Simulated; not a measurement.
# How long does HSE06 take for Zn8Ga8As8Se8?

The system is an interface cell of composition Zn8Ga8As8Se8. A run at the HSE06 level (32 atoms, 4×3×1 k mesh) needed 85 s, on one NVIDIA H100 GPU and 4 threads of an AMD EPYC 7R13 (Zen 3).

Cell: 32 atoms, edges of 4.002, 5.660 and 31.898 Å, angles of 90°. Single points with forces, populations and analysis of states, run with an electronic-structure code. Settings: a 4×3×1 k mesh; no spin polarisation. Hardware for each run: one NVIDIA H100 GPU and 4 threads of an AMD EPYC 7R13 (Zen 3).

| Method | Basis | Gap (eV) | Largest force (eV/Å) | Wall time | Notes |
| --- | --- | --- | --- | --- | --- |
| r²SCAN | PAW, 500 eV | 1.08 | 0.077 | 9.0 s |  |
| HSE06 | PAW, 420 eV | 1.49 | 0.158 | 85 s | also fields on a grid |

No cost ratio is given, since the runs differ in settings.

The HSE06 run was launched with `dft run in.yaml --threads 4 --pin off --max-ram 42750MiB --runs-dir r --events-out ev --progress --plain --backend cuda --devices 0, --max-vram 37GiB`.

Times are wall-clock times, each measured once on a host shared with other jobs, which makes it rough. Other jobs may have used the GPU too. The program was a development build of December 2026, and later builds may differ in speed. Gaps lie between the cell's highest filled and lowest empty level on the k mesh. The results hold for the settings shown, and need not be converged.
